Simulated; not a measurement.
# CH3BF2: results and run times by method

CH3BF2 has 7 atoms, and is taken here as neutral and with spin multiplicity 1. A geometry optimisation at the PBE0-D4/def2-TZVP level (142 basis functions) finished in 25 s, on 2 threads of an Arm Neoverse V1.

Neighbour distances at the start: B–F 1.33 to 1.42 Å, B–C 1.47 Å, C–H 1.08 to 1.10 Å, B–H 1.44 Å. Geometry optimisation, run with an electronic-structure code. Settings: def2-TZVP (142 functions). PBE0-D4 took 25 s on 2 threads of an Arm Neoverse V1. Result: energy −264.42388 hartree, dipole 1.68 D.

Neighbour distances at the start: B–F 1.44 Å, B–C 1.58 Å, C–H 1.06 Å, B–H 1.15 Å. Geometry optimisation, run with an electronic-structure code. Settings: def2-SVP (71 functions). PBE-D4 took 12 s on 2 threads of an Arm Neoverse V1. Result: energy −264.09374 hartree, dipole 1.55 D.

The PBE0-D4/def2-TZVP run was launched with `dft run in.yaml --threads 2 --pin off --events-out ev --progress --plain --max-ram 4352MiB`.

Times are wall-clock times, each measured once on a shared host, where other jobs can slow it. The program was a development build of December 2026, and later builds may differ in speed. Unless noted, its times include a search for a lower state from other starts. The results hold for the settings shown, and need not be converged.
